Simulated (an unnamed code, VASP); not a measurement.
# What PBE and r²SCANh cost for YTe

The system is a crystal of composition YTe. A relaxation of cell and atoms at the r²SCANh level (2 atoms, 4×4×4 k mesh) needed 17 min in VASP, with 1 MPI rank on an Intel Xeon 6975P-C (Granite Rapids).

Starting cell: 2 atoms, space group Fm-3m, edges of 4.299 Å, angles of 60°, 28.09 Å³ per atom. Relaxations of cell and atoms, run with VASP 6.6.1. Settings: plane waves to 600 eV with PAW (Te, Y_sv); no spin polarisation.

| Method | k mesh | Relaxed volume (Å³/atom) | Gap (eV) | Wall time | Hardware |
| --- | --- | --- | --- | --- | --- |
| PBEsol | 12×12×12 | 28.11 | none | 1.8 min | 1 MPI rank, Intel Xeon Platinum 8488C (Sapphire Rapids) |
| r²SCAN | 12×12×12 | 29.29 | none | 8.2 min | 1 MPI rank, Intel Xeon Platinum 8488C (Sapphire Rapids) |
| r²SCANh | 4×4×4 | 29.11 | none | 17 min | 1 MPI rank, Intel Xeon 6975P-C (Granite Rapids) |

No ratio to PBEsol is drawn for r²SCAN or r²SCANh, because of different hardware or settings or possibly different numbers of steps. The cell relaxes to 29.29 Å³ per atom with r²SCAN, against 28.11 with PBEsol. The times of r²SCAN and r²SCANh include a first step with PBE, which took 32 s and 6.2 s.

Another cell: 2 atoms, space group Fm-3m, edges of 4.310 Å, angles of 60°, 28.30 Å³ per atom. Single points with forces and stress, computed with the unnamed code. Settings: a 6×6×6 k mesh; no spin polarisation. Each one ran with 4 threads of an Arm Neoverse V2.

| Method | Basis | Gap (eV) | Pressure (GPa) | Notes |
| --- | --- | --- | --- | --- |
| PBE | PAW, 420 eV | none | 2.5 |  |
| r²SCAN-D3(BJ)-ATM | PAW, 500 eV | none | 1.5 |  |
| r²SCAN50 | PAW, 500 eV | none | 0.7 | also DOS and populations |

No ratio to PBE is drawn for r²SCAN-D3(BJ)-ATM or r²SCAN50, since the runs differ in settings.

Each step of the r²SCANh run was launched with `mpirun -np 1 vasp_std > vasp.out`.

Times are wall-clock times, each measured once on a host shared with other jobs, which makes it rough. Results belong to these settings; their convergence is not shown here.
